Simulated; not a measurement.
# C2H7BFIn at 11 levels of theory: results, times and hardware

C2H7BFIn (SMILES C[B]([InH2])CF) has 12 atoms, and is taken here as neutral and with spin multiplicity 1. A run at the CCSD(T)/def2-TZVPP level (272 basis functions) needed 3.5 min, on 4 threads of an Intel Xeon Platinum 8175M (Skylake). Every run below took under five minutes.

Neighbour distances include: In–B 2.26 Å, C–F 1.40 Å, B–C 1.56 Å, In–H 1.73 Å. Single points, computed with an electronic-structure code. Settings: core potential. Each one ran with 4 threads of an Intel Xeon Platinum 8175M (Skylake).

| Method | Basis | Energy (hartree) | Correlation energy (hartree) | HOMO–LUMO gap (eV) | Dipole (D) | Wall time | Notes |
| --- | --- | --- | --- | --- | --- | --- | --- |
| BLYP-D4 | def2-TZVPP (272 functions) | −395.19086 | – | 3.47 | – | 2.9 s |  |
| revPBE-D4 | def2-TZVPP (272 functions) | −395.29788 | – | 3.46 | – | 2.4 s |  |
| B97M-V | def2-TZVPP (272 functions) | −395.27460 | – | 3.90 | – | 9.5 s |  |
| r²SCAN-D4 | def2-TZVPP (272 functions) | −395.25262 | – | 3.94 | 3.13 | 5.0 s | also forces |
| BHLYP-D4 | def2-TZVPP (272 functions) | −395.11986 | – | 7.11 | – | 3.6 s |  |
| HSE06-D4 | def2-TZVPP (272 functions) | −395.05137 | – | 4.65 | – | 3.8 s |  |
| PBE0-D4 | def2-TZVPP (272 functions) | −395.06454 | – | 5.43 | – | 3.5 s |  |
| B2PLYP | def2-TZVPP (272 functions) | −394.91411 | – | – | – | 7.0 s | 8 frozen orbitals |
| MP2 | def2-QZVPP (520 functions) | −394.42067 | −1.22866 | – | – | 27 s | 8 frozen orbitals |
| RPA@PBE | def2-TZVPP (272 functions) | −394.69687 | −1.58079 | – | – | 7.0 s | 8 frozen orbitals |
| CCSD(T) | def2-TZVPP (272 functions) | −394.24349 | −1.06186 | – | – | 3.5 min | 8 frozen orbitals |

At the same numerical settings on the same kind of machine, B2PLYP/def2-TZVPP took about 2.5 times as long as BLYP-D4/def2-TZVPP, RPA@PBE/def2-TZVPP about 2.5 times and CCSD(T)/def2-TZVPP about 73 times. No ratio to BLYP-D4/def2-TZVPP is drawn for r²SCAN-D4/def2-TZVPP or MP2/def2-QZVPP, since the runs differ in settings.

The CCSD(T)/def2-TZVPP run was launched with `dft run in.yaml --threads 4 --pin off --events-out ev --progress --plain --max-ram 10444MiB`.

Each time is the wall time of a single run on a host shared with other jobs, which makes it rough. The times of the program are those of a development build of December 2026. Unless noted, its times include a search for a lower state from other starts. The results hold for the settings shown, and need not be converged.
